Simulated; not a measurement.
# The cost of calculations on C5H4N2O2

C5H4N2O2 (SMILES O=CN=Cc1ncco1) has 13 atoms, and is taken here as neutral and with spin multiplicity 1. A run at the r²SCAN-D4/def2-SVP level (146 basis functions) finished in 2.0 s, on 4 threads of an Arm Neoverse V1. Every run below took under ten seconds.

Neighbour distances: C–O 1.20 to 1.35 Å, C–N 1.26 to 1.35 Å, C–C 1.37 to 1.44 Å, C–H 1.07 to 1.11 Å. Single points, computed with an electronic-structure code. Each one ran with 4 threads of an Arm Neoverse V1.

| Method | Basis | Energy (hartree) | Wall time | Notes |
| --- | --- | --- | --- | --- |
| r²SCAN-D4 | def2-SVP (146 functions) | −452.26653 | 2.0 s | no search from other starts |
| HF | STO-3G (49 functions) | −444.41438 | 0.24 s |  |

No cost ratio is given, since the runs differ in settings.

The r²SCAN-D4/def2-SVP run was launched with `dft run input.yaml --threads 4 --pin off --max-ram 7830MiB --events-out events.jsonl --progress --plain --runs-dir runs`.

Each time is the wall time of a single run on a shared host, where other jobs can slow it. The program was a development build of December 2026, and later builds may differ in speed. Unless noted, its times include a search for a lower state from other starts. Results belong to these settings; their convergence is not shown here.
